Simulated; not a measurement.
# ZrH2O2Cl2: results and run times by method

ZrH2O2Cl2 has 7 atoms, and is taken here with a charge of −1 and with spin multiplicity 2. A run at the PBE0-D4/def2-TZVPD level (230 basis functions) took 18 s, on 4 threads of an Arm Neoverse V2, building on an earlier run. Every run below took under a minute.

Neighbour distances: Zr–Cl 2.37 Å, Zr–O 1.90 Å, O–H 0.96 Å. Single points, run with an electronic-structure code. Settings: def2-TZVPD (230 functions); unrestricted; no search from other starts; core potential; started from an earlier run. Hardware for each run: 4 threads of an Arm Neoverse V2.

| Method | Energy (hartree) | Wall time |
| --- | --- | --- |
| PBE-D4 | −1118.99725 | 6.5 s |
| r²SCAN-D4 | −1119.39965 | 17 s |
| PBE0-D4 | −1119.03163 | 18 s |

No ratio to PBE-D4 is drawn for r²SCAN-D4 or PBE0-D4, because of a start from an earlier run. The highest filled level lies above zero in at least one run, where the extra charge is then held only by the finite basis.

The PBE0-D4 run was launched with `dft run in.yaml --threads 4 --pin off --events-out ev --progress --plain --max-ram 3916MiB`.

Each time is the wall time of a single run on a host shared with other jobs, which makes it rough. The times of the program are those of a development build of December 2026. Results belong to these settings; their convergence is not shown here.
